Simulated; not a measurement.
# ScTa7O20 at 3 levels of theory: results, times and hardware

The system is a supercell of composition ScTa7O20. A run at the HSE06 level (28 atoms, 1×1×1 shifted k mesh) needed 2.3 min, on 8 threads of an Intel Xeon Platinum 8259CL (Cascade Lake), building on an earlier run. Every run below took under five minutes.

Cell: 28 atoms, edges of 12.505, 6.727 and 13.272 Å, angles of 68.6°, 30.1° and 81.3°, 17.42 Å³ per atom. Single points with forces, computed with an electronic-structure code. Settings: a 1×1×1 shifted k mesh; spin-polarised; total moment held.
- PBEsol (plane waves to 550 eV with PAW (an earlier set)): 5.0 s on one NVIDIA H100 GPU and 2 threads of an AMD EPYC 7R13 (Zen 3); gap 0.22 eV, largest force 0.033 eV/Å, net moment 2.00 μB
- r²SCAN (plane waves to 500 eV with PAW (an earlier set)): 6.4 s on one NVIDIA H100 GPU and 2 threads of an AMD EPYC 7R13 (Zen 3); gap 0.24 eV, largest force 0.256 eV/Å, net moment 2.00 μB
- HSE06 (plane waves to 420 eV with PAW (an earlier set); started from an earlier run; also populations, field gradients and analysis of states): 2.3 min on 8 threads of an Intel Xeon Platinum 8259CL (Cascade Lake); gap 0.72 eV, largest force 0.864 eV/Å, net moment 2.00 μB
- HSE06 (plane waves to 420 eV with PAW (an earlier set); started from an earlier run; also populations, field gradients and analysis of states): 40 s on one NVIDIA H100 GPU and 2 threads of an AMD EPYC 7R13 (Zen 3); gap 0.72 eV, largest force 0.864 eV/Å, net moment 2.00 μB

No ratio to PBEsol is drawn for r²SCAN, HSE06 (CPU) or HSE06 (GPU), since the runs differ in hardware or settings. At one k point in this cell, the results of HSE06 (CPU) and HSE06 (GPU) may be off.

The HSE06 (CPU) run was launched with `dft run input.yaml --threads 8 --pin off --max-ram 19783MiB --backend cpu --events-out ev --progress --plain --runs-dir out`.

Each time is the wall time of a single run on a shared host, where other jobs can slow it. Other jobs may have used the GPU too. The times of the program are those of a development build of December 2026. With spin, its times can include a search for a lower state. Gaps lie between the cell's highest filled and lowest empty level on the k mesh. The 1×1×1 mesh is coarse, and a denser one would cost more. Results belong to these settings; their convergence is not shown here.
